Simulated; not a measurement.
# Timings for C4H12BP: HF and r²SCAN

C4H12BP (SMILES CCC(C)BP) has 18 atoms, and is taken here as neutral and with spin multiplicity 1. A run at the r²SCAN-D4/def2-SVP level (148 basis functions) finished in 3.0 s, on 2 threads of an Intel Xeon at 2.7 GHz. Every run below took under ten seconds.

Neighbour distances include: B–P 1.87 Å, C–C 1.52 to 1.54 Å, B–C 1.59 Å, P–H 1.38 Å. Single points, run with an electronic-structure code. Each one ran with 2 threads of an Intel Xeon at 2.7 GHz.

| Method | Basis | Energy (hartree) | HOMO–LUMO gap (eV) | Wall time | Notes |
| --- | --- | --- | --- | --- | --- |
| r²SCAN-D4 | def2-SVP (148 functions) | −525.44971 | 4.45 | 3.0 s | no search from other starts |
| HF | STO-3G (46 functions) | −517.91603 | – | 0.45 s |  |

No cost ratio is given, since the runs differ in settings.

The r²SCAN-D4/def2-SVP run was launched with `dft run input.yaml --threads 2 --pin off --max-ram 5220MiB --events-out events.jsonl --progress --plain --runs-dir runs`.

Each time is the wall time of a single run on a shared host, where other jobs can slow it. The program was a development build of December 2026, and later builds may differ in speed. Unless noted, its times include a search for a lower state from other starts. The results hold for the settings shown, and need not be converged.
